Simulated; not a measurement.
# C3H8ClPSi2: results and run times by method

C3H8ClPSi2 (SMILES C#CC[SiH](Cl)P[SiH3]) has 15 atoms, and is taken here as neutral and with spin multiplicity 1. A run at the CCSD(T)/def2-SVP level (154 basis functions) finished in 7.8 s, on 4 threads of an Intel Xeon 6975P-C (Granite Rapids).

Neighbour distances include: Si–Cl 2.08 Å, Si–P 2.25 to 2.27 Å, Si–C 1.89 Å, C–C 1.21 to 1.45 Å. Single points, computed with an electronic-structure code. Hardware for each run: 4 threads of an Intel Xeon 6975P-C (Granite Rapids).

| Method | Basis | Energy (hartree) | Correlation energy (hartree) | Wall time | Notes |
| --- | --- | --- | --- | --- | --- |
| MP2 | def2-TZVPP (373 functions) | −1497.52711 | −1.06653 | 7.2 s | 23 frozen orbitals |
| CCSD(T) | def2-SVP (154 functions) | −1496.80426 | −0.95605 | 7.8 s | 23 frozen orbitals |

No cost ratio is given, since the runs differ in settings.

Another geometry was used too. Neighbour distances include: Si–Cl 2.02 Å, Si–P 2.23 to 2.24 Å, Si–C 1.93 Å, C–C 1.20 to 1.44 Å. Single point, computed with an electronic-structure code. Settings: def2-SVP (154 functions); no search from other starts. r²SCAN-D4 took 1.2 s on 4 threads of an Intel Xeon 6975P-C (Granite Rapids). Result: energy −1498.96640 hartree.

The CCSD(T)/def2-SVP run was launched with `dft run input.yaml --threads 4 --pin off --max-ram 7830MiB --events-out events.jsonl --progress --plain --runs-dir runs`.

Each time is the wall time of a single run on a host shared with other jobs, which makes it rough. The program was a development build of December 2026, and later builds may differ in speed. Unless noted, its times include a search for a lower state from other starts. The results hold for the settings shown, and need not be converged.
